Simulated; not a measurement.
# The cost of calculations on GeSiNH2F2

GeSiNH2F2 (SMILES F[SiH2][N]=[Ge][F]) has 7 atoms, and is taken here as neutral and with spin multiplicity 2. A run at the r²SCAN-D4/def2-SVP level (102 basis functions) took 2.4 s, on 2 threads of an Intel Xeon 6975P-C (Granite Rapids). Every run below took under ten seconds.

Neighbour distances include: Ge–F 1.84 Å, Ge–N 1.75 Å, Si–F 1.61 Å, Si–N 1.69 Å. Single points, computed with an electronic-structure code. Settings: unrestricted. Each one ran with 2 threads of an Intel Xeon 6975P-C (Granite Rapids).

| Method | Basis | Energy (hartree) | Wall time | Notes |
| --- | --- | --- | --- | --- |
| r²SCAN-D4 | def2-SVP (102 functions) | −2621.49801 | 2.4 s | no search from other starts |
| HF | STO-3G (44 functions) | −2588.34176 | 0.70 s |  |

No cost ratio is given, since the runs differ in settings.

The r²SCAN-D4/def2-SVP run was launched with `dft run input.yaml --threads 2 --pin off --max-ram 4350MiB --events-out events.jsonl --progress --plain --runs-dir runs`.

Each time is the wall time of a single run on a host shared with other jobs, which makes it rough. The times of the program are those of a development build of December 2026. Unless noted, its times include a search for a lower state from other starts. Results belong to these settings; their convergence is not shown here.
